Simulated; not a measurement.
# Timings for ZrNH2: PBE, CCSDT(Q) and more

ZrNH2 has 4 atoms, and is taken here as neutral and with spin multiplicity 2. A run at the CCSDT(Q)/def2-TZVPP level (115 basis functions) took 1.8 min, on one NVIDIA H100 GPU and 2 threads of an AMD EPYC 7R13 (Zen 3). Every run below took under five minutes.

Neighbour distances: Zr–N 1.98 Å, N–H 1.01 Å. Single points, computed with an electronic-structure code. Settings: core potential.

| Method | Basis | Energy (hartree) | Correlation energy (hartree) | Wall time | Hardware | Notes |
| --- | --- | --- | --- | --- | --- | --- |
| PBE | def2-TZVPP (115 functions) | −102.89340 | – | 28 s | 1 × NVIDIA H100 + 2 threads, AMD EPYC 7R13 (Zen 3) | unrestricted |
| r²SCAN | def2-TZVPP (115 functions) | −102.93939 | – | 40 s | 1 × NVIDIA H100 + 2 threads, AMD EPYC 7R13 (Zen 3) | unrestricted |
| HF | def2-TZVPP (115 functions) | −102.12644 | – | 20 s | 1 thread, AMD EPYC 7R13 (Zen 3) | unrestricted |
| B3LYP | def2-TZVPP (115 functions) | −102.97265 | – | 4.0 s | 1 × NVIDIA H100 + 2 threads, AMD EPYC 7R13 (Zen 3) | unrestricted |
| HSE06 | def2-TZVPP (115 functions) | −102.86707 | – | 13 s | 1 × NVIDIA H100 + 2 threads, AMD EPYC 7R13 (Zen 3) | unrestricted |
| PBE0 | def2-TZVPP (115 functions) | −102.87092 | – | 19 s | 1 × NVIDIA H100 + 2 threads, AMD EPYC 7R13 (Zen 3) | unrestricted |
| B2PLYP | def2-TZVPP (115 functions) | −102.75068 | – | 11 s | 1 × NVIDIA H100 + 2 threads, AMD EPYC 7R13 (Zen 3) | 5 frozen orbitals; unrestricted |
| MP2 | def2-SVP (55 functions) | −102.29576 | −0.22726 | 13 s | 1 thread, Arm Neoverse V1 | 5 frozen orbitals; unrestricted; scalar-relativistic; also forces |
| RPA@PBE | def2-TZVPP (115 functions) | −102.60163 | −0.51165 | 20 s | 1 × NVIDIA H100 + 2 threads, AMD EPYC 7R13 (Zen 3) | 5 frozen orbitals; unrestricted |
| CCSD(T) | def2-TZVPP (115 functions) | −102.44408 | −0.33005 | 90 s | 1 × NVIDIA H100 + 2 threads, AMD EPYC 7R13 (Zen 3) | 5 frozen orbitals; restricted open-shell |
| CCSDT(Q) | def2-TZVPP (115 functions) | −102.44613 | −0.33209 | 1.8 min | 1 × NVIDIA H100 + 2 threads, AMD EPYC 7R13 (Zen 3) | 5 frozen orbitals; restricted open-shell |

No ratio to PBE/def2-TZVPP is drawn for the higher levels, because of different hardware or settings or searches for a lower state. ⟨S²⟩ of the unrestricted determinant reaches 1.40, against 0.75 for a pure spin state. CCSDT(Q)/def2-TZVPP lies 2.05 millihartree below CCSD(T)/def2-TZVPP.

The CCSDT(Q)/def2-TZVPP run was launched with `dft run in.yaml --threads 2 --pin off --events-out ev --progress --plain --max-ram 24576MiB --backend cuda --devices 0, --max-vram 18GiB`.

Each time is the wall time of a single run on a shared host, where other jobs can slow it. Other jobs may have used the GPU too. The program was a development build of December 2026, and later builds may differ in speed. Unless noted, its times include a search for a lower state from other starts. The results hold for the settings shown, and need not be converged.
